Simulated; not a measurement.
What BLYP and CCSD(T) cost for CH3AlO2

CH3AlO2 (SMILES O=[CH][AlH][OH]) has 7 atoms, and is taken here as neutral and with spin multiplicity 1. A run at the CCSD(T)/def2-TZVPP level (177 basis functions) needed 39 s, on 2 threads of an Arm Neoverse V1. Every run below took under a minute.

Neighbour distances include: Al–O 1.69 Å, Al–C 2.01 Å, C–O 1.21 Å, Al–H 1.58 Å. Single points, run with an electronic-structure code. Each one ran with 2 threads of an Arm Neoverse V1.

Method      Basis                       Energy (hartree)  Correlation energy (hartree)  HOMO–LUMO gap (eV)  Dipole (D)  Wall time  Notes
BLYP-D4     def2-TZVPP (177 functions)  −432.88179        –                             2.16                –           1.6 s
revPBE-D4   def2-TZVPP (177 functions)  −432.79862        –                             2.14                –           1.6 s
B97M-V      def2-TZVPP (177 functions)  −432.79506        –                             2.67                –           7.0 s
r²SCAN-D4   def2-TZVPP (177 functions)  −432.77313        –                             2.51                2.68        4.1 s      also forces
HSE06-D4    def2-TZVPP (177 functions)  −432.55984        –                             3.75                –           2.6 s
PBE0-D4     def2-TZVPP (177 functions)  −432.57491        –                             4.53                –           2.3 s
r²SCAN0-D4  def2-TZVPP (177 functions)  −432.73711        –                             4.81                –           4.4 s
B2PLYP      def2-TZVPP (177 functions)  −432.65615        –                             –                   –           4.2 s      8 frozen orbitals
MP2         def2-QZVPP (331 functions)  −432.14788        −0.75632                      –                   –           13 s       8 frozen orbitals
RPA@PBE     def2-TZVPP (177 functions)  −432.43894        −1.11391                      –                   –           4.5 s      8 frozen orbitals
CCSD(T)     def2-TZVPP (177 functions)  −432.12313        −0.74786                      –                   –           39 s       8 frozen orbitals

With matching settings and hardware, B2PLYP/def2-TZVPP took about 2.6 times as long as BLYP-D4/def2-TZVPP, RPA@PBE/def2-TZVPP about 2.7 times and CCSD(T)/def2-TZVPP about 23 times. No ratio to BLYP-D4/def2-TZVPP is drawn for r²SCAN-D4/def2-TZVPP or MP2/def2-QZVPP, since the runs differ in settings.

The CCSD(T)/def2-TZVPP run was launched with:
    dft run in.yaml --threads 2 --pin off --events-out ev --progress --plain --max-ram 4352MiB

Times are wall-clock times, each measured once on a host shared with other jobs, which makes it rough. The times of the program are those of a development build of December 2026. Unless noted, its times include a search for a lower state from other starts. Results belong to these settings; their convergence is not shown here.
